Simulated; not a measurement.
# CH5GeS: results and run times by method

CH5GeS (SMILES S[CH2][GeH2-]) has 8 atoms, and is taken here with a charge of −1 and with spin multiplicity 1. A run at the r²SCAN-D4/def2-SVPD level (125 basis functions) needed 2.0 s, on 2 threads of an Arm Neoverse V1.

Neighbour distances include: Ge–C 2.08 Å, C–S 1.82 Å, Ge–H 1.67 to 1.69 Å, S–H 1.33 Å. Single points, run with an electronic-structure code. Hardware for each run: 2 threads of an Arm Neoverse V1.

| Method | Basis | Energy (hartree) | Wall time | Notes |
| --- | --- | --- | --- | --- |
| r²SCAN-D4 | def2-SVPD (125 functions) | −2515.84810 | 2.0 s | no search from other starts |
| HF | STO-3G (37 functions) | −2485.04236 | 0.14 s |  |

No ratio is drawn from the two times, since the runs differ in settings.

The r²SCAN-D4/def2-SVPD run was launched with `dft run input.yaml --threads 2 --pin off --max-ram 4350MiB --events-out events.jsonl --progress --plain --runs-dir runs`.

Each time is the wall time of a single run on a shared host, where other jobs can slow it. The program was a development build of December 2026, and later builds may differ in speed. Unless noted, its times include a search for a lower state from other starts. The results hold for the settings shown, and need not be converged.
